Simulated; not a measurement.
# The cost of calculations on CH6AlLiOSi

CH6AlLiOSi has 11 atoms, and is taken here as neutral and with spin multiplicity 1. A run at the r²SCAN-D4/def2-SVP level (103 basis functions) took 1.4 s, on 2 threads of an Intel Xeon Platinum 8375C (Ice Lake). Every run below took under ten seconds.

Neighbour distances include: Si–O 1.76 Å, Al–O 1.64 Å, Al–C 1.99 Å, Li–Si 2.41 Å. Single points, run with an electronic-structure code. Each run used 2 threads of an Intel Xeon Platinum 8375C (Ice Lake).

| Method | Basis | Energy (hartree) | Wall time | Notes |
| --- | --- | --- | --- | --- |
| r²SCAN-D4 | def2-SVP (103 functions) | −656.06701 | 1.4 s | no search from other starts |
| HF | STO-3G (39 functions) | −646.76931 | 0.18 s |  |

No cost ratio is given, since the runs differ in settings.

The r²SCAN-D4/def2-SVP run was launched with `dft run input.yaml --threads 2 --pin off --max-ram 4350MiB --events-out events.jsonl --progress --plain --runs-dir runs`.

Times are wall-clock times, each measured once on a shared host, where other jobs can slow it. The times of the program are those of a development build of December 2026. Unless noted, its times include a search for a lower state from other starts. The results hold for the settings shown, and need not be converged.
